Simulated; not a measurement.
# C2H5BrLiSi: results and run times by method

C2H5BrLiSi (SMILES CC[Si]1[Li]<-[Br]1) has 10 atoms, and is taken here as neutral and with spin multiplicity 2. A run at the CCSD(T)/def2-SVP level (112 basis functions) needed 90 s, on 2 threads of an Intel Xeon at 2.5 GHz (Skylake/Cascade Lake). Every run below took under five minutes.

Neighbour distances include: Si–Br 2.59 Å, Li–Br 2.37 Å, Si–C 1.93 Å, Li–Si 2.48 Å. Single points, run with an electronic-structure code. Settings: unrestricted. Hardware for each run: 2 threads of an Intel Xeon at 2.5 GHz (Skylake/Cascade Lake).
- PBE0 (def2-TZVPD, 236 functions; also forces): 36 s; energy −2949.92241 hartree, dipole 4.38 D
- MP2 (def2-TZVPP, 241 functions; 16 frozen orbitals): 26 s; energy −2948.28648 hartree, correlation energy −0.76468 hartree
- CCSD(T) (def2-SVP, 112 functions; 16 frozen orbitals): 90 s; energy −2947.68088 hartree, correlation energy −0.66570 hartree

No ratio to PBE0/def2-TZVPD is drawn for MP2/def2-TZVPP or CCSD(T)/def2-SVP, since the runs differ in settings.

The CCSD(T)/def2-SVP run was launched with `dft run input.yaml --threads 2 --pin off --max-ram 4350MiB --events-out events.jsonl --progress --plain --runs-dir runs`.

Times are wall-clock times, each measured once on a shared host, where other jobs can slow it. The program was a development build of December 2026, and later builds may differ in speed. Unless noted, its times include a search for a lower state from other starts. Results belong to these settings; their convergence is not shown here.
